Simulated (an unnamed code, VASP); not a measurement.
# What r²SCAN cost for Ca3SnH2

The system is a crystal of composition Ca3SnH2. A relaxation of cell and atoms at the r²SCAN+rVV10 level (6 atoms, 8×8×8 k mesh) took 11 min in the unnamed code, on 2 threads of an Intel Xeon at 2.5 GHz (Skylake/Cascade Lake).

Starting cell: 6 atoms, space group Immm, edges of 6.834 Å, angles of 147.4°, 128.5° and 62.3°, 22.21 Å³ per atom. Relaxation of cell and atoms, run with the unnamed code. Settings: plane waves to 500 eV with PAW; an 8×8×8 k mesh; no spin polarisation. r²SCAN+rVV10 took 11 min on 2 threads of an Intel Xeon at 2.5 GHz (Skylake/Cascade Lake). Result: relaxed volume 22.40 Å³/atom, no gap.

The cell is the same as at the start above. Single point with forces and stress, run with VASP 6.6.1. Settings: plane waves to 500 eV with PAW (Ca_sv, H, Sn_d); a 6×6×6 k mesh; no spin polarisation; PBEsol. Result: no gap, pressure 0.0 GPa.

The r²SCAN+rVV10 run was launched with `dft run input.yaml --threads 2 --pin off --max-ram 2211MiB --backend cpu --events-out ev --progress --plain --runs-dir out`.

Times are wall-clock times, each measured once on a host shared with other jobs, which makes it rough. The unnamed code was a development build of December 2026, and later builds may differ in speed. The results hold for the settings shown, and need not be converged.
